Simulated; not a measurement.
The cost of calculations on GaB2SiH4Cl

GaB2SiH4Cl (SMILES BB=[SiH][GaH][Cl]) has 9 atoms, and is taken here as neutral and with spin multiplicity 1. A run at the r²SCAN-D4/def2-SVP level (116 basis functions) took 2.5 s, on 2 threads of an Intel Xeon Platinum 8259CL (Cascade Lake). Every run below took under ten seconds.

Neighbour distances include: Ga–Cl 2.11 Å, Ga–Si 2.44 Å, B–Si 1.85 Å, B–B 1.54 Å. Single points, computed with an electronic-structure code. Each one ran with 2 threads of an Intel Xeon Platinum 8259CL (Cascade Lake).

Method     Basis                     Energy (hartree)  HOMO–LUMO gap (eV)  Wall time  Notes
r²SCAN-D4  def2-SVP (116 functions)  −2725.97248       2.16                2.5 s      no search from other starts
HF         STO-3G (50 functions)     −2692.04742       –                   0.83 s

No ratio is drawn from the two times, since the runs differ in settings.

The r²SCAN-D4/def2-SVP run was launched with:
    dft run input.yaml --threads 2 --pin off --max-ram 4350MiB --events-out events.jsonl --progress --plain --runs-dir runs

Times are wall-clock times, each measured once on a shared host, where other jobs can slow it. The times of the program are those of a development build of December 2026. Unless noted, its times include a search for a lower state from other starts. The results hold for the settings shown, and need not be converged.
